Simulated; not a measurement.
# The cost of calculations on Ru16B

The system is a supercell of composition Ru16B. A run at the r²SCAN level (17 atoms, 4×4×2 k mesh) needed 8.5 s, on one NVIDIA H100 GPU and 2 threads of an AMD EPYC 7R13 (Zen 3). Every run below took under a minute.

Cell: 17 atoms, edges of 5.445, 5.445 and 8.574 Å, angles of 90°, 90° and 120°, 12.95 Å³ per atom. Single points with forces, computed with an electronic-structure code. Settings: a 4×4×2 k mesh; no spin polarisation. Each run used one NVIDIA H100 GPU and 2 threads of an AMD EPYC 7R13 (Zen 3).

| Method | Basis | Gap (eV) | Largest force (eV/Å) | Wall time |
| --- | --- | --- | --- | --- |
| LDA | PAW (an earlier set), 420 eV | none | 0.099 | 12 s |
| PBEsol | PAW (an earlier set), 420 eV | none | 0.070 | 7.4 s |
| r²SCAN | PAW (an earlier set), 500 eV | none | 0.071 | 8.5 s |

No ratio to LDA is drawn for r²SCAN, since the runs differ in settings.

Each time is the wall time of a single run on a shared host, where other jobs can slow it. Other jobs may have used the GPU too. The program was a development build of December 2026, and later builds may differ in speed. The results hold for the settings shown, and need not be converged.
